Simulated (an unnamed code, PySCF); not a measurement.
# Timings for CH3Cl3Ge: CCSD(T) and more

CH3Cl3Ge (SMILES [CH3][Ge]([Cl])([Cl])[Cl]) has 8 atoms, and is taken here as neutral and with spin multiplicity 1. A run at the CCSD(T)/def2-TZVPP level (247 basis functions) needed 3.9 min in the unnamed code, on 4 threads of an Arm Neoverse V1.

Neighbour distances: Ge–Cl 2.14 Å, Ge–C 1.93 Å, C–H 1.09 Å. Single points, computed with the unnamed code. Each one ran with 4 threads of an Arm Neoverse V1.

| Method | Basis | Energy (hartree) | Correlation energy (hartree) | HOMO–LUMO gap (eV) | Dipole (D) | Wall time | Notes |
| --- | --- | --- | --- | --- | --- | --- | --- |
| LDA | def2-TZVPP (247 functions) | −3489.73018 | – | 5.46 | – | 1.6 s |  |
| BLYP-D4 | def2-TZVPP (247 functions) | −3497.76163 | – | 5.50 | – | 2.5 s |  |
| B97M-V | def2-TZVPP (247 functions) | −3496.98423 | – | 6.47 | – | 12 s |  |
| r²SCAN-D4 | def2-TZVPP (247 functions) | −3497.60662 | – | 6.27 | 2.68 | 7.0 s | also forces |
| HSE06-D4 | def2-TZVPP (247 functions) | −3496.94602 | – | 7.29 | – | 5.5 s |  |
| PBE0-D4 | def2-TZVPP (247 functions) | −3496.97116 | – | 8.07 | – | 4.6 s |  |
| r²SCAN0-D4 | def2-TZVPP (247 functions) | −3497.57611 | – | 8.48 | – | 7.5 s |  |
| B2PLYP | def2-TZVPP (247 functions) | −3496.93078 | – | – | – | 7.0 s | 25 frozen orbitals |
| MP2 | def2-QZVPP (446 functions) | −3495.09652 | −1.32135 | – | – | 24 s | 25 frozen orbitals |
| RPA@PBE | def2-TZVPP (247 functions) | −3495.21086 | −1.59046 | – | – | 6.0 s | 25 frozen orbitals |
| CCSD(T) | def2-TZVPP (247 functions) | −3494.77899 | −1.08528 | – | – | 3.9 min | 25 frozen orbitals |

With matching settings and hardware, B2PLYP/def2-TZVPP took about 4.5 times as long as LDA/def2-TZVPP, RPA@PBE/def2-TZVPP about 3.9 times and CCSD(T)/def2-TZVPP about 150 times. No ratio to LDA/def2-TZVPP is drawn for r²SCAN-D4/def2-TZVPP or MP2/def2-QZVPP, since the runs differ in settings.

Another geometry was used too. Neighbour distances: Ge–Cl 2.13 Å, Ge–C 2.00 Å, C–H 1.08 to 1.09 Å. Single points with forces, run with PySCF 2.14.0. Each one ran with 1 thread of an Intel Xeon 6975P-C (Granite Rapids).

| Method | Basis | Energy (hartree) | Correlation energy (hartree) | HOMO–LUMO gap (eV) | Dipole (D) | Notes |
| --- | --- | --- | --- | --- | --- | --- |
| PBE | 6-31G* (106 functions) | −3496.37240 | – | 5.51 | 2.77 |  |
| HF | def2-SVP (115 functions) | −3492.90472 | – | 15.47 | 2.63 |  |
| PBE0 | def2-SVP (115 functions) | −3496.17503 | – | 8.14 | 2.51 |  |
| MP2 | def2-SVP (115 functions) | −3493.66561 | −0.76089 | – | – | 25 frozen orbitals |

The CCSD(T)/def2-TZVPP run was launched with `dft run in.yaml --threads 4 --pin off --events-out ev --progress --plain --max-ram 10444MiB`.

Each time is the wall time of a single run on a shared host, where other jobs can slow it. The times of the unnamed code are those of a development build of December 2026. Unless noted, its times include a search for a lower state from other starts. The results hold for the settings shown, and need not be converged.
